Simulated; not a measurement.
# Timings for Cu3Al: PBE, CCSD(T) and more

Cu3Al has 4 atoms, and is taken here with a charge of −1 and with spin multiplicity 4, which need not be its ground state. A run at the CCSD(T)/def2-SVPD level (126 basis functions) took 30 s, on 4 threads of an AMD EPYC 7B13 (Zen 3), building on an earlier run. Every run below took under a minute.

Neighbour distances: Cu–Cu 2.35 Å, Cu–Al 2.52 Å. Single points, computed with an electronic-structure code. Settings: unrestricted; no search from other starts. Each run used 4 threads of an AMD EPYC 7B13 (Zen 3).

| Method | Basis | Energy (hartree) | Correlation energy (hartree) | Wall time | Notes |
| --- | --- | --- | --- | --- | --- |
| LDA | def2-TZVPD (187 functions) | −5154.77948 | – | 2.3 s | started from an earlier run |
| PBE-D4 | def2-TZVPD (187 functions) | −5163.22974 | – | 3.8 s | started from an earlier run |
| r²SCAN-D4 | def2-TZVPD (187 functions) | −5164.00915 | – | 12 s | started from an earlier run |
| HF | 6-31G (94 functions) | −5157.72288 | – | 2.4 s |  |
| B3LYP-D4 | 6-31G (94 functions) | −5163.19619 | – | 3.9 s |  |
| PBE0-D4 | def2-TZVPD (187 functions) | −5163.21049 | – | 9.0 s | started from an earlier run |
| B2PLYP | def2-TZVPD (187 functions) | −5163.02598 | – | 15 s | 32 frozen orbitals; started from an earlier run |
| MP2 | def2-TZVPD (187 functions) | −5160.10652 | −1.40881 | 8.5 s | 32 frozen orbitals; started from an earlier run |
| CCSD(T) | def2-SVPD (126 functions) | −5158.93782 | −1.00325 | 30 s | 32 frozen orbitals; started from an earlier run |

At the same numerical settings on the same kind of machine, B3LYP-D4/6-31G took about 1.7 times as long as HF/6-31G. No ratio to HF/6-31G is drawn for the other higher levels, since the runs differ in settings. The highest filled level lies above zero in at least one run, where the extra charge is then held only by the finite basis.

The CCSD(T)/def2-SVPD run was launched with `dft run in.yaml --threads 4 --pin off --events-out ev --progress --plain --max-ram 4787MiB`.

Times are wall-clock times, each measured once on a host shared with other jobs, which makes it rough. The program was a development build of December 2026, and later builds may differ in speed. The results hold for the settings shown, and need not be converged.
